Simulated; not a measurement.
# The cost of calculations on C4H10B2

C4H10B2 (SMILES BC(BC)=CC) has 16 atoms, and is taken here as neutral and with spin multiplicity 1. A run at the r²SCAN-D4/def2-SVP level (134 basis functions) finished in 1.3 s, on 4 threads of an Arm Neoverse V2. Every run below took under ten seconds.

Neighbour distances: C–C 1.36 to 1.49 Å, B–C 1.55 to 1.57 Å, C–H 1.09 Å, B–H 1.17 Å. Single points, run with an electronic-structure code. Hardware for each run: 4 threads of an Arm Neoverse V2.

| Method | Basis | Energy (hartree) | Wall time | Notes |
| --- | --- | --- | --- | --- |
| r²SCAN-D4 | def2-SVP (134 functions) | −207.80062 | 1.3 s | no search from other starts |
| HF | STO-3G (40 functions) | −204.15225 | 0.12 s |  |

No ratio is drawn from the two times, since the runs differ in settings.

The r²SCAN-D4/def2-SVP run was launched with `dft run input.yaml --threads 4 --pin off --max-ram 7830MiB --events-out events.jsonl --progress --plain --runs-dir runs`.

Each time is the wall time of a single run on a host shared with other jobs, which makes it rough. The times of the program are those of a development build of December 2026. Unless noted, its times include a search for a lower state from other starts. Results belong to these settings; their convergence is not shown here.
